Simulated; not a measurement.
# Timings for C3H12O4SiZr: PBE, CCSD(T) and more

C3H12O4SiZr has 21 atoms, and is taken here as neutral and with spin multiplicity 1. A run at the CCSD(T)/def2-TZVPP level took 59 s, on one NVIDIA H100 GPU and 4 threads of an AMD EPYC 7R13 (Zen 3). Every run below took under five minutes.

Neighbour distances include: Zr–O 1.92 to 1.96 Å, Si–O 1.65 Å, C–O 1.38 Å, Si–H 1.50 Å. Single points, run with an electronic-structure code. Settings: def2-TZVPP; core potential. Hardware for each run: one NVIDIA H100 GPU and 4 threads of an AMD EPYC 7R13 (Zen 3).

| Method | Energy (hartree) | Dipole (D) | Wall time | Notes |
| --- | --- | --- | --- | --- |
| PBE-D4 | −758.83723 | 1.95 | 2.4 s | also forces |
| r²SCAN-D4 | −759.23228 | 1.94 | 2.8 s | also forces |
| B3LYP-D4 | −759.53366 | 1.89 | 2.8 s | also forces |
| PBE0-D4 | −758.85340 | 1.88 | 2.7 s | also forces |
| ωB97M-V | −759.18070 | 1.89 | 4.2 s | also forces |
| B2PLYP | −758.94594 | – | 3.4 s |  |
| MP2 | −757.93852 | – | 2.1 s |  |
| CCSD(T) | −758.07005 | – | 59 s |  |

No ratio to PBE-D4 is drawn for the higher levels, because of different settings or a GPU on a shared host. A busy host probably lengthened these runs.

Times are wall-clock times, each measured once on a host shared with other jobs, which makes it rough. Other jobs may have used the GPU too. The times of the program are those of a development build of December 2026. Unless noted, its times include a search for a lower state from other starts. The results hold for the settings shown, and need not be converged.
